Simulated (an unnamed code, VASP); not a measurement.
NaLaMoMnO6 at 7 levels of theory: results, times and hardware

The system is a crystal of composition NaLaMoMnO6. A run at the B3LYP level (10 atoms, 3×3×3 k mesh) needed 93 s in the unnamed code, on 8 threads of an Arm Neoverse V2.

Cell: 10 atoms, space group Cm, edges of 5.458, 5.458 and 5.485 Å, angles of 120.1°, 120.1° and 60.2°, 11.56 Å³ per atom. Single points with forces and stress, computed with the unnamed code. Settings: spin-polarised.

Method  Basis        k mesh  Gap (eV)  Pressure (GPa)  Largest force (eV/Å)  Net moment (μB)  Wall time  Hardware                    Notes
BLYP    PAW, 420 eV  6×6×6   none      5.5             0.128                 1.55             36 s       8 threads, Arm Neoverse V2  also bands on a path
PBE     PAW, 420 eV  6×6×6   none      0.3             0.110                 1.95             47 s       8 threads, Arm Neoverse V2  also bands on a path
r²SCAN  PAW, 500 eV  6×6×6   none      −1.2            0.322                 2.41             2.3 min    8 threads, Arm Neoverse V2  also bands on a path
B3LYP   PAW, 420 eV  3×3×3   none      0.8             0.543                 1.59             93 s       8 threads, Arm Neoverse V2
HSE06   PAW, 420 eV  3×3×3   0.27      0.3             2.285                 3.00             4.3 min    8 threads, Arm Neoverse N1  also fields on a grid
PBE0    PAW, 420 eV  3×3×3   none      −3.0            0.778                 1.82             2.7 min    8 threads, Arm Neoverse V2

No ratio to PBE is drawn for the higher levels, since the runs differ in hardware or settings.

The starting cell is the same as above. Relaxations of cell and atoms, computed with VASP 6.6.1. Further output: populations. Settings: plane waves to 600 eV with PAW (La, Mn_pv, Mo_sv, Na_pv, O); a 6×6×6 k mesh; spin-polarised.

Method  Relaxed volume (Å³/atom)  Gap (eV)  Net moment (μB)  Hardware
PBE     11.64                     none      2.26             4 MPI ranks, AMD EPYC 7R13 (Zen 3)
SCAN    11.21                     none      1.04             4 MPI ranks, Intel Xeon Platinum 8488C (Sapphire Rapids)

The cell relaxes to 11.21 Å³ per atom with SCAN, against 11.64 with PBE.

The B3LYP run was launched with:
    dft run input.yaml --threads 8 --pin off --max-ram 20480MiB --backend cpu --events-out ev --progress --plain --runs-dir out

Times are wall-clock times, each measured once on a host shared with other jobs, which makes it rough. The times of the unnamed code are those of a development build of December 2026. With spin, its times can include a search for a lower state. Gaps are read on the k mesh, which can miss the band edges. The 3×3×3 mesh is coarse, and a denser one would cost more. Some runs may not have reached the lowest state. The results hold for the settings shown, and need not be converged.
